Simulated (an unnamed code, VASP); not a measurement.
# NaH at 10 levels of theory: results, times and hardware

The system is a crystal of composition NaH. A run at the G₀W₀@PBE level (2 atoms, 6×6×6 k mesh) took 20 s in the unnamed code, on one NVIDIA H100 GPU and 2 threads of an AMD EPYC 7R13 (Zen 3).

Cell: 2 atoms, space group Fm-3m, edges of 3.391 Å, angles of 60°, 13.78 Å³ per atom. Single points, run with the unnamed code. Settings: no spin polarisation.

| Method | Basis | k mesh | Gap (eV) | Pressure (GPa) | Correlation energy (eV/atom) | Wall time | Hardware | Notes |
| --- | --- | --- | --- | --- | --- | --- | --- | --- |
| PBE | PAW, 420 eV | 6×6×6 | 3.85 | 0.6 | – | 0.47 s | 4 threads, Arm Neoverse N1 | also forces and stress |
| r²SCAN | PAW, 500 eV | 8×8×8 | 4.40 | 0.0 | – | 1.1 s | 2 threads, Arm Neoverse V1 | also forces and stress |
| HF | PAW, 420 eV | 6×6×6 | 11.75 | 1.9 | – | 59 s | 1 × NVIDIA H100 + 2 threads, AMD EPYC 7R13 (Zen 3) | also forces, stress and bands on a path |
| HSE06 | PAW, 420 eV | 6×6×6 | 4.90 | 0.2 | – | 25 s | 1 × NVIDIA H100 + 2 threads, AMD EPYC 7R13 (Zen 3) | also forces, stress and bands on a path |
| HSE06 | PAW (an earlier set), 420 eV | 8×8×8 | 4.85 | 0.2 | – | 26 s | 2 threads, Intel Xeon Platinum 8488C (Sapphire Rapids) | also forces, stress, bands on a path, DOS, Bader charges, populations and fields on a grid |
| PBE0 | PAW, 420 eV | 6×6×6 | 5.62 | 0.2 | – | 22 s | 2 threads, Arm Neoverse N1 | also forces, stress and bands on a path |
| RPA@PBE | norm-conserving potentials, 1197 eV | 6×6×6 | – | – | −5.846 | 2.1 min | 1 × NVIDIA H100 + 2 threads, AMD EPYC 7R13 (Zen 3) | response to 297 eV, extrapolated |
| G₀W₀@LDA | PAW, 420 eV | 4×4×4 | 5.80 | – | – | 4.1 s | 2 threads, Arm Neoverse V1 | 103 empty bands; screening to 140 eV; contour deformation |
| G₀W₀@PBE | PAW, 420 eV | 6×6×6 | 6.13 | – | – | 20 s | 1 × NVIDIA H100 + 2 threads, AMD EPYC 7R13 (Zen 3) | 375 empty bands; screening to 300 eV; contour deformation |
| G₀W₀@r²SCAN | PAW, 500 eV | 6×6×6 | 6.57 | – | – | 6.2 s | 1 × NVIDIA H100 + 2 threads, AMD EPYC 7R13 (Zen 3) | 204 empty bands; screening to 220 eV; contour deformation |

No ratio to PBE is drawn for the higher levels, since the runs differ in hardware and settings. The gap is 1.05 eV wider with HSE06 (GPU) than with PBE. The 5.80 eV of G₀W₀@LDA is a quasiparticle gap; its starting point has 3.45 eV. A busy host probably lengthened the runs of HF and HSE06 (GPU).

Starting cell: 2 atoms, space group Fm-3m, edges of 3.451 Å, angles of 60°, 14.53 Å³ per atom. Relaxations of cell and atoms, computed with VASP 6.6.1. Settings: plane waves to 600 eV with PAW (H, Na_pv); no spin polarisation.

| Method | k mesh | Relaxed volume (Å³/atom) | Gap (eV) | Notes |
| --- | --- | --- | --- | --- |
| PBE | 10×10×10 | 14.16 | 3.77 |  |
| r²SCAN | 10×10×10 | 13.58 | 4.46 |  |
| HF-D3(BJ) | 5×5×5 | 11.00 | 13.71 | PRECFOCK = Fast |

The cell relaxes to 13.58 Å³ per atom with r²SCAN, against 14.16 with PBE.

Starting cell: 2 atoms, space group Fm-3m, edges of 3.391 Å, angles of 60°, 13.78 Å³ per atom. Relaxation of cell and atoms, run with VASP 6.6.1. Settings: plane waves to 600 eV with PAW (H, Na_pv); a 6×6×6 k mesh; no spin polarisation. HSE06 result: relaxed volume 13.89 Å³/atom, gap 4.88 eV.

Each step of the HSE06 (VASP) run was launched with `mpirun -np 1 vasp_std > vasp.out`.

Each time is the wall time of a single run on a shared host, where other jobs can slow it. Other jobs may have used the GPU too. The times of the unnamed code are those of a development build of December 2026. Gaps are read on the k mesh, which can miss the band edges. Results belong to these settings; their convergence is not shown here.
